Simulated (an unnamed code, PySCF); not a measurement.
# C3H4F2S at 4 levels of theory: results, times and hardware

C3H4F2S (SMILES FC1CC(F)S1) has 10 atoms, and is taken here as neutral and with spin multiplicity 1. A run at the CCSD(T)/def2-SVP level (108 basis functions) needed 13 s in the unnamed code, on 2 threads of an Intel Xeon.

Neighbour distances: C–S 1.83 Å, C–F 1.36 Å, C–C 1.53 Å, C–H 1.10 Å. Single points, computed with the unnamed code. Hardware for each run: 2 threads of an Intel Xeon.
- MP2 (def2-TZVPP, 253 functions; 10 frozen orbitals): 8.7 s; energy −713.61258 hartree, correlation energy −1.16225 hartree
- CCSD(T) (def2-SVP, 108 functions; 10 frozen orbitals): 13 s; energy −712.89634 hartree, correlation energy −0.97081 hartree

No cost ratio is given, since the runs differ in settings.

Another geometry was used too. Neighbour distances: C–S 1.84 Å, C–F 1.36 Å, C–C 1.53 Å, C–H 1.09 Å. NMR calculation with field gradients, computed with PySCF 2.14.0 (with in-house routines). Settings: def2-SVPD (165 functions); density fitting; continuum solvent, tetrahydrofuran; LC-ωPBE. Result: mean C shielding 128.3 ppm, mean H shielding 27.16 ppm, HOMO–LUMO gap 11.87 eV.

Neighbour distances: C–S 1.84 Å, C–F 1.36 Å, C–C 1.53 Å, C–H 1.09 Å. Single point, run with the unnamed code. Settings: def2-SVP (108 functions); no search from other starts. r²SCAN-D4 took 3.6 s on 2 threads of an Intel Xeon. Result: energy −714.02500 hartree.

The CCSD(T)/def2-SVP run was launched with `dft run input.yaml --threads 2 --pin off --max-ram 4350MiB --events-out events.jsonl --progress --plain --runs-dir runs`.

Times are wall-clock times, each measured once on a shared host, where other jobs can slow it. The times of the unnamed code are those of a development build of December 2026. Unless noted, its times include a search for a lower state from other starts. The results hold for the settings shown, and need not be converged.
